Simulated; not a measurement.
Timings for CH3AlNS: PBE, CCSD(T) and more

CH3AlNS has 7 atoms, and is taken here with a charge of +1 and with spin multiplicity 1. A run at the CCSD(T)/def2-TZVPP level (188 basis functions) needed 40 s, on 2 threads of an Arm Neoverse V2. Every run below took under a minute.

Neighbour distances include: Al–S 2.13 Å, N–S 1.77 Å, Al–N 1.87 Å, C–N 1.27 Å. Single points, run with an electronic-structure code. Settings: def2-TZVPP (188 functions). Each run used 2 threads of an Arm Neoverse V2.

Method     Energy (hartree)  Correlation energy (hartree)  HOMO–LUMO gap (eV)  Wall time  Notes
PBE-D4     −734.66016        –                             –                   1.9 s
r²SCAN-D4  −734.96718        –                             –                   4.3 s
B3LYP-D4   −735.12313        –                             –                   2.6 s
PBE0-D4    −734.71245        –                             5.57                2.9 s
ωB97M-V    −735.00130        –                             –                   9.0 s
CCSD(T)    −733.97149        −0.64600                      –                   40 s       12 frozen orbitals

With matching settings and hardware, r²SCAN-D4 took about 2.3 times as long as PBE-D4, ωB97M-V about 4.9 times and CCSD(T) about 22 times.

The CCSD(T) run was launched with:
    dft run in.yaml --threads 2 --pin off --events-out ev --progress --plain --max-ram 4352MiB

Times are wall-clock times, each measured once on a host shared with other jobs, which makes it rough. The program was a development build of December 2026, and later builds may differ in speed. Unless noted, its times include a search for a lower state from other starts. The results hold for the settings shown, and need not be converged.
